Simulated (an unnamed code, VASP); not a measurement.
The cost of calculations on Ba8Zr8HO23

The system is a supercell of composition Ba8Zr8HO23 with a charge of −1 per cell. A run at the HSE06 level (40 atoms, 1×1×1 shifted k mesh) took 8.1 s in the unnamed code, on one NVIDIA GB200 GPU and 8 threads of an Arm Neoverse V2.

Cell: 40 atoms, edges of 8.362 Å, angles of 90°, 14.62 Å³ per atom. Single point with forces, populations and analysis of states, run with the unnamed code. Settings: plane waves to 420 eV with PAW; a 1×1×1 shifted k mesh; no spin polarisation; symmetry off. HSE06 took 8.1 s on one NVIDIA GB200 GPU and 8 threads of an Arm Neoverse V2. Result: gap 0.63 eV, largest force 0.219 eV/Å.

At one k point in this cell, the results of HSE06 may be off.

The cell is the same as above. Single point with forces and stress, run with VASP 6.6.1. Settings: plane waves to 520 eV with PAW (Ba_sv, H, O, Zr_sv); a 1×1×1 shifted k mesh; no spin polarisation; symmetry off; PBEsol. Result: largest force 0.220 eV/Å.

A busy host probably lengthened the run of PBEsol.

The HSE06 run was launched with:
    dft run in.yaml --threads 8 --pin off --max-ram 118750MiB --runs-dir r --events-out ev --progress --plain --backend cuda --devices 0, --max-vram 170GiB

Times are wall-clock times, each measured once on a shared host, where other jobs can slow it. Other jobs may have used the GPU too. The times of the unnamed code are those of a development build of December 2026. Gaps lie between the cell's highest filled and lowest empty level on the k mesh. The 1×1×1 mesh is coarse, and a denser one would cost more. The results hold for the settings shown, and need not be converged.
